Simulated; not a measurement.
# How long does PBE0 take for C9H11InO2?

C9H11InO2 has 23 atoms, and is taken here as neutral and with spin multiplicity 3, which need not be its ground state. A run at the PBE0-D4/def2-TZVP level (457 basis functions) finished in 70 s, on 4 threads of an Arm Neoverse V2. Every run below took under five minutes.

Neighbour distances include: In–O 2.20 Å, In–C 2.15 Å, C–O 1.28 Å, C–C 1.39 to 1.49 Å. Single points, computed with an electronic-structure code. Settings: def2-TZVP (457 functions); unrestricted; no search from other starts; core potential. Each run used 4 threads of an Arm Neoverse V2.

| Method | Energy (hartree) | Wall time | Notes |
| --- | --- | --- | --- |
| PBE-D4 | −689.70902 | 26 s | started from an earlier run |
| r²SCAN-D4 | −690.10398 | 96 s | started from an earlier run |
| PBE0-D4 | −689.73214 | 70 s |  |

No ratio to PBE-D4 is drawn for r²SCAN-D4 or PBE0-D4, because of different settings or a start from an earlier run.

The PBE0-D4 run was launched with `dft run in.yaml --threads 4 --pin off --events-out ev --progress --plain --max-ram 6963MiB`.

Times are wall-clock times, each measured once on a shared host, where other jobs can slow it. The program was a development build of December 2026, and later builds may differ in speed. Results belong to these settings; their convergence is not shown here.
